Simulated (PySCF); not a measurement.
# C7H11F at 2 levels of theory: results, times and hardware

C7H11F (SMILES FC12CCCC(C1)C2) has 19 atoms, and is taken here as neutral and with spin multiplicity 1. A TDDFT calculation at the PBE0/def2-SVPD level (251 basis functions) needed 71 s in PySCF, on 1 thread of an Intel Xeon at 2.7 GHz.

Neighbour distances: C–F 1.38 Å, C–C 1.52 to 1.54 Å, C–H 1.09 Å. TDDFT calculations with polarisability, computed with PySCF 2.14.0 (with in-house routines). Settings: def2-SVPD (251 functions); density fitting. Each run used 1 thread of an Intel Xeon at 2.7 GHz.

| Method | Lowest singlet excitation (eV) | HOMO–LUMO gap (eV) | Wall time | Notes |
| --- | --- | --- | --- | --- |
| revPBE | 6.74 | 6.70 | 72 s | 3 singlets and 2 triplets |
| PBE0 | 7.75 | 8.83 | 71 s | 6 singlets and 2 triplets |

No cost ratio is given, since the runs differ in settings.

Times are wall-clock times, each measured once on a shared host, where other jobs can slow it. The results hold for the settings shown, and need not be converged.
